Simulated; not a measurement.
# HfBr2Cl2 at 2 levels of theory: results, times and hardware

HfBr2Cl2 has 5 atoms, and is taken here as neutral and with spin multiplicity 3, which need not be its ground state. A run at the CCSD(T)/def2-SVP level (132 basis functions) needed 2.9 min, on 2 threads of an Arm Neoverse V2. Every run below took under five minutes.

Neighbour distances: Hf–Br 2.68 Å, Hf–Cl 2.33 Å, Br–Br 2.84 Å. Single points, computed with an electronic-structure code. Settings: unrestricted; core potential. Each one ran with 2 threads of an Arm Neoverse V2.
- MP2 (def2-TZVPP, 236 functions; 28 frozen orbitals): 48 s; energy −6112.77242 hartree, correlation energy −1.21181 hartree
- CCSD(T) (def2-SVP, 132 functions; 28 frozen orbitals): 2.9 min; energy −6111.56350 hartree, correlation energy −0.96165 hartree

No cost ratio is given, since the runs differ in settings.

The CCSD(T)/def2-SVP run was launched with `dft run input.yaml --threads 2 --pin off --max-ram 6090MiB --events-out events.jsonl --progress --plain --runs-dir runs`.

Times are wall-clock times, each measured once on a shared host, where other jobs can slow it. The program was a development build of December 2026, and later builds may differ in speed. Unless noted, its times include a search for a lower state from other starts. The results hold for the settings shown, and need not be converged.
